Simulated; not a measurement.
# C3H10Sn at 11 levels of theory: results, times and hardware

C3H10Sn (SMILES C[CH](C)[SnH3]) has 14 atoms, and is taken here as neutral and with spin multiplicity 1. A run at the CCSD(T)/def2-TZVPP level (283 basis functions) took 4.6 min, on 4 threads of an Arm Neoverse V2.

Neighbour distances: Sn–C 2.16 Å, C–C 1.52 Å, Sn–H 1.71 Å, C–H 1.09 to 1.10 Å. Single points, computed with an electronic-structure code. Settings: core potential. Hardware for each run: 4 threads of an Arm Neoverse V2.

| Method | Basis | Energy (hartree) | Correlation energy (hartree) | HOMO–LUMO gap (eV) | Dipole (D) | Wall time | Notes |
| --- | --- | --- | --- | --- | --- | --- | --- |
| BLYP-D4 | def2-TZVPP (283 functions) | −334.53244 | – | 5.92 | – | 2.1 s |  |
| revPBE-D4 | def2-TZVPP (283 functions) | −334.68836 | – | 6.02 | – | 2.0 s |  |
| B97M-V | def2-TZVPP (283 functions) | −334.66298 | – | 6.36 | – | 10 s |  |
| r²SCAN-D4 | def2-TZVPP (283 functions) | −334.65574 | – | 6.61 | 1.07 | 4.9 s | also forces |
| HSE06-D4 | def2-TZVPP (283 functions) | −334.50251 | – | 7.07 | – | 3.2 s |  |
| PBE0-D4 | def2-TZVPP (283 functions) | −334.51328 | – | 7.82 | – | 3.0 s |  |
| r²SCANh-D4 | def2-TZVPP (283 functions) | −334.64138 | – | 7.27 | – | 4.9 s |  |
| PBE-QIDH | def2-TZVPP (283 functions) | −334.29636 | – | – | – | 6.0 s | 7 frozen orbitals |
| MP2 | def2-QZVPP (553 functions) | −333.92216 | −1.12588 | – | – | 26 s | 7 frozen orbitals |
| RPA@PBE | def2-TZVPP (283 functions) | −334.17507 | −1.43661 | – | – | 6.5 s | 7 frozen orbitals |
| CCSD(T) | def2-TZVPP (283 functions) | −333.74597 | −0.95725 | – | – | 4.6 min | 7 frozen orbitals |

With matching settings and hardware, PBE-QIDH/def2-TZVPP took about 2.9 times as long as BLYP-D4/def2-TZVPP, RPA@PBE/def2-TZVPP about 3.1 times and CCSD(T)/def2-TZVPP about 130 times. No ratio to BLYP-D4/def2-TZVPP is drawn for r²SCAN-D4/def2-TZVPP or MP2/def2-QZVPP, since the runs differ in settings.

The CCSD(T)/def2-TZVPP run was launched with `dft run in.yaml --threads 4 --pin off --events-out ev --progress --plain --max-ram 10444MiB`.

Each time is the wall time of a single run on a shared host, where other jobs can slow it. The program was a development build of December 2026, and later builds may differ in speed. Unless noted, its times include a search for a lower state from other starts. The results hold for the settings shown, and need not be converged.
